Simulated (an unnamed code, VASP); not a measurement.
What r²SCAN cost for NbInO4

The system is a crystal of composition NbInO4. A relaxation of cell and atoms at the r²SCAN+rVV10 level (6 atoms, 4×8×4 k mesh) took 4.6 min in the unnamed code, on 2 threads of an Intel Xeon at 2.5 GHz (Skylake/Cascade Lake).

Starting cell: 6 atoms, space group P2/m, edges of 5.162, 3.123 and 5.699 Å, angles of 90°, 91.8° and 90°, 15.31 Å³ per atom. Relaxation of cell and atoms, computed with the unnamed code. Settings: plane waves to 500 eV with PAW; a 4×8×4 k mesh; no spin polarisation. r²SCAN+rVV10 took 4.6 min on 2 threads of an Intel Xeon at 2.5 GHz (Skylake/Cascade Lake). Result: relaxed volume 13.44 Å³/atom, gap 3.01 eV.

The cell is the same as at the start above. Single point with forces and stress, computed with VASP 6.6.1. Settings: plane waves to 600 eV with PAW (In_d, Nb_sv, O); a 4×8×4 k mesh; no spin polarisation; PBEsol. Result: gap 2.61 eV, pressure 0.0 GPa, largest force 0.052 eV/Å.

The r²SCAN+rVV10 run was launched with:
    dft run input.yaml --threads 2 --pin off --max-ram 2211MiB --backend cpu --events-out ev --progress --plain --runs-dir out

Times are wall-clock times, each measured once on a shared host, where other jobs can slow it. The unnamed code was a development build of December 2026, and later builds may differ in speed. Gaps are read on the k mesh, which can miss the band edges. The results hold for the settings shown, and need not be converged.
